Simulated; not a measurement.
The cost of calculations on TaHO3

TaHO3 has 5 atoms, and is taken here as neutral and with spin multiplicity 1. A run at the CCSD(T)/def2-TZVPP level (163 basis functions) finished in 24 s, on 4 threads of an Intel Xeon Platinum 8375C (Ice Lake), building on an earlier run.

Neighbour distances: Ta–O 1.71 to 2.37 Å, O–O 1.48 Å, O–H 0.97 Å. Single points, computed with an electronic-structure code. Settings: no search from other starts; core potential; started from an earlier run. Each run used 4 threads of an Intel Xeon Platinum 8375C (Ice Lake).

Method     Basis                       Energy (hartree)  Correlation energy (hartree)  HOMO–LUMO gap (eV)  Dipole (D)  Wall time  Notes
LDA        def2-TZVP (139 functions)   −281.64284        –                             1.11                –           0.80 s
PBE-D4     def2-TZVP (139 functions)   −283.15484        –                             1.16                3.78        1.0 s      also forces
B97M-V     def2-TZVP (139 functions)   −283.25968        –                             1.40                –           2.8 s
r²SCAN-D4  def2-TZVP (139 functions)   −283.25244        –                             1.46                –           1.4 s
PBE0-D4    def2-TZVP (139 functions)   −283.07532        –                             3.07                –           1.2 s
CCSD(T)    def2-TZVPP (163 functions)  −282.72795        −1.15863                      –                   –           24 s       3 frozen orbitals

No ratio to PBE-D4/def2-TZVP is drawn for the higher levels, since the runs differ in settings.

The CCSD(T)/def2-TZVPP run was launched with:
    dft run in.yaml --threads 4 --pin off --events-out ev --progress --plain --max-ram 3916MiB

Times are wall-clock times, each measured once on a shared host, where other jobs can slow it. The program was a development build of December 2026, and later builds may differ in speed. Results belong to these settings; their convergence is not shown here.
